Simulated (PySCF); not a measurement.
Timings for C6H10O: PBE and PBE0

C6H10O (SMILES CCC1=CCCO1) has 17 atoms, and is taken here as neutral and with spin multiplicity 1. An NMR calculation at the PBE0/6-31G-J level (124 basis functions) needed 15 s in PySCF, on 1 thread of an Intel Xeon Platinum 8488C (Sapphire Rapids). Every run below took under a minute.

Neighbour distances: C–O 1.37 to 1.43 Å, C–C 1.33 to 1.54 Å, C–H 1.07 to 1.09 Å. NMR calculations, run with PySCF 2.14.0 (with in-house routines). Settings: density fitting. Each run used 1 thread of an Intel Xeon Platinum 8488C (Sapphire Rapids).

Method  Basis                    Mean C shielding (ppm)  Mean H shielding (ppm)  HOMO–LUMO gap (eV)  Wall time  Notes
PBE     IGLO-II (214 functions)  115.4                   29.18                   4.74                29 s       continuum solvent, dichloromethane; also field gradients and a triplet excitation
PBE0    6-31G-J (124 functions)  124.5                   30.26                   7.11                15 s

No ratio is drawn from the two times, since the runs differ in settings.

Each time is the wall time of a single run on a host shared with other jobs, which makes it rough. Results belong to these settings; their convergence is not shown here.
